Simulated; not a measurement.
# How long does r²SCAN take for CHAlNaSi?

CHAlNaSi has 5 atoms, and is taken here with a charge of +1 and with spin multiplicity 3, which need not be its ground state. A run at the r²SCAN-D4/def2-SVP level (70 basis functions) needed 14 s, on 1 thread of an AMD EPYC (Zen 3). Every run below took under a minute.

Neighbour distances include: Al–Si 2.50 Å, Na–Si 3.33 Å, Na–Al 3.49 Å, Si–C 1.86 Å. Single points, run with an electronic-structure code. Settings: unrestricted. Hardware for each run: 1 thread of an AMD EPYC (Zen 3).
- r²SCAN-D4 (def2-SVP, 70 functions; no search from other starts): 14 s; energy −732.25899 hartree
- HF (STO-3G, 33 functions): 3.6 s; energy −722.24004 hartree

No ratio is drawn from the two times, since the runs differ in settings. A busy host probably lengthened the run of HF/STO-3G.

The r²SCAN-D4/def2-SVP run was launched with `dft run input.yaml --threads 1 --pin off --max-ram 2610MiB --events-out events.jsonl --progress --plain --runs-dir runs`.

Times are wall-clock times, each measured once on a host shared with other jobs, which makes it rough. The times of the program are those of a development build of December 2026. Unless noted, its times include a search for a lower state from other starts. The results hold for the settings shown, and need not be converged.
